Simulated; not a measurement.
# C2H5GeLiO at 3 levels of theory: results, times and hardware

C2H5GeLiO has 10 atoms, and is taken here as neutral and with spin multiplicity 1. A run at the CCSD(T)/def2-SVP level (108 basis functions) took 14 s, on 2 threads of an Arm Neoverse V1.

Neighbour distances include: Ge–C 2.25 Å, Li–Ge 2.70 Å, C–O 1.27 Å, C–C 1.44 Å. Single points, run with an electronic-structure code. Each one ran with 2 threads of an Arm Neoverse V1.
- PBE0 (def2-TZVPD, 230 functions; also forces): 11 s; energy −2238.59478 hartree, HOMO–LUMO gap 5.01 eV, dipole 1.84 D
- MP2 (def2-TZVPP, 230 functions; 12 frozen orbitals): 6.3 s; energy −2237.26617 hartree, correlation energy −0.86720 hartree
- CCSD(T) (def2-SVP, 108 functions; 12 frozen orbitals): 14 s; energy −2236.70596 hartree, correlation energy −0.75530 hartree

No ratio to PBE0/def2-TZVPD is drawn for MP2/def2-TZVPP or CCSD(T)/def2-SVP, since the runs differ in settings.

The CCSD(T)/def2-SVP run was launched with `dft run input.yaml --threads 2 --pin off --max-ram 4350MiB --events-out events.jsonl --progress --plain --runs-dir runs`.

Times are wall-clock times, each measured once on a shared host, where other jobs can slow it. The times of the program are those of a development build of December 2026. Unless noted, its times include a search for a lower state from other starts. Results belong to these settings; their convergence is not shown here.
